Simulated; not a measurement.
Timings for Mg5Se4: PBE, PBE0 and more

Mg5Se4 has 9 atoms, and is taken here with a charge of +1 and with spin multiplicity 2. A run at the PBE0-D4/def2-SVP level (218 basis functions) took 23 s, on 4 threads of an Arm Neoverse V2, building on an earlier run. Every run below took under a minute.

Neighbour distances: Mg–Se 2.55 to 2.69 Å, Mg–Mg 3.06 to 3.23 Å. Single points, run with an electronic-structure code. Settings: def2-SVP (218 functions); unrestricted; no search from other starts; started from an earlier run. Each one ran with 4 threads of an Arm Neoverse V2.

Method     Energy (hartree)  Wall time  Notes
PBE-D4     −10603.30553      12 s       also forces
r²SCAN-D4  −10605.22357      27 s
PBE0-D4    −10603.71520      23 s

No ratio to PBE-D4 is drawn for r²SCAN-D4 or PBE0-D4, since the runs differ in settings.

The PBE0-D4 run was launched with:
    dft run in.yaml --threads 4 --pin off --events-out ev --progress --plain --max-ram 6963MiB

Each time is the wall time of a single run on a shared host, where other jobs can slow it. The program was a development build of December 2026, and later builds may differ in speed. The results hold for the settings shown, and need not be converged.
